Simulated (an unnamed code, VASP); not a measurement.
# PaSb at 3 levels of theory: results, times and hardware

The system is a crystal of composition PaSb. A run at the HSE06 level (2 atoms, 6×6×6 k mesh) finished in 74 min in VASP, with 4 MPI ranks on an Intel Xeon Platinum 8375C (Ice Lake).

Cell: 2 atoms, space group Fm-3m, edges of 4.448 Å, angles of 60°, 31.12 Å³ per atom. Single points with populations, computed with VASP 6.6.1. Settings: spin-polarised.
- PBE+U (plane waves to 500 eV with PAW (Pa, Sb); 8×8×8 mesh; U = 3 eV on Pa): 2.0 min with 1 MPI rank on an AMD EPYC (Zen 5); no gap, pressure −2.3 GPa, net moment 1.20 μB
- HSE06 (plane waves to 400 eV with PAW (Pa, Sb); 6×6×6 mesh; also fields on a grid): 74 min with 4 MPI ranks on an Intel Xeon Platinum 8375C (Ice Lake); no gap, pressure −8.5 GPa, net moment 0.47 μB

No cost ratio is given, since the runs differ in hardware and settings. The time of HSE06 includes a first step with PBE, which took 13 s.

Starting cell: 4 atoms, space group Fm-3m, edges of 4.358, 4.358 and 8.716 Å, angles of 60°, 29.26 Å³ per atom. Relaxation at fixed volume, run with the unnamed code. Further output: populations. Settings: plane waves to 500 eV with PAW; a 10×10×5 k mesh; spin-polarised; started from an earlier run; r²SCAN on 2 threads of an Arm Neoverse V2. Result: no gap.

Each step of the HSE06 run was launched with `mpirun -np 4 vasp_std > vasp.out`.

Times are wall-clock times, each measured once on a shared host, where other jobs can slow it. The unnamed code was a development build of December 2026. The results hold for the settings shown, and need not be converged.
